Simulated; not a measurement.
The cost of calculations on CH4CdO2

CH4CdO2 has 8 atoms, and is taken here as neutral and with spin multiplicity 3, which need not be its ground state. A run at the CCSD(T)/def2-SVP level (93 basis functions) took 42 s, on 2 threads of an Arm Neoverse V2. Every run below took under a minute.

Neighbour distances: Cd–O 2.13 to 2.41 Å, C–O 1.32 Å, O–H 0.96 to 1.00 Å, C–H 1.10 to 1.11 Å. Single points, run with an electronic-structure code. Settings: unrestricted; core potential. Hardware for each run: 2 threads of an Arm Neoverse V2.

Method   Basis                       Energy (hartree)  Correlation energy (hartree)  Wall time  Notes
MP2      def2-TZVPP (205 functions)  −358.15487        −1.34604                      5.1 s      3 frozen orbitals
CCSD(T)  def2-SVP (93 functions)     −357.43672        −0.90019                      42 s       3 frozen orbitals

No ratio is drawn from the two times, since the runs differ in settings.

The CCSD(T)/def2-SVP run was launched with:
    dft run input.yaml --threads 2 --pin off --max-ram 5220MiB --events-out events.jsonl --progress --plain --runs-dir runs

Each time is the wall time of a single run on a shared host, where other jobs can slow it. The program was a development build of December 2026, and later builds may differ in speed. Unless noted, its times include a search for a lower state from other starts. Results belong to these settings; their convergence is not shown here.
